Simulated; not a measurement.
# Timings for B7: PBE, PBE0 and more

B7 has 7 atoms, and is taken here with a charge of +1 and with spin multiplicity 3, which need not be its ground state. A run at the PBE0-D4/def2-TZVP level (217 basis functions) needed 14 s, on 4 threads of an Arm Neoverse V1. Every run below took under a minute.

Neighbour distances: B–B 1.59 to 1.75 Å. Single points, computed with an electronic-structure code. Settings: def2-TZVP (217 functions); unrestricted; no search from other starts. Each one ran with 4 threads of an Arm Neoverse V1.

| Method | Energy (hartree) | Wall time | Notes |
| --- | --- | --- | --- |
| PBE-D4 | −173.12509 | 8.5 s | started from an earlier run |
| LC-ωPBE | −173.16438 | 11 s | started from an earlier run |
| PBE0-D4 | −173.14380 | 14 s |  |

No ratio to PBE-D4 is drawn for LC-ωPBE or PBE0-D4, because of different settings or a start from an earlier run. ⟨S²⟩ of the unrestricted determinant reaches 2.16, against 2.00 for a pure spin state.

The PBE0-D4 run was launched with `dft run in.yaml --threads 4 --pin off --events-out ev --progress --plain --max-ram 4787MiB`.

Each time is the wall time of a single run on a host shared with other jobs, which makes it rough. The program was a development build of December 2026, and later builds may differ in speed. The results hold for the settings shown, and need not be converged.
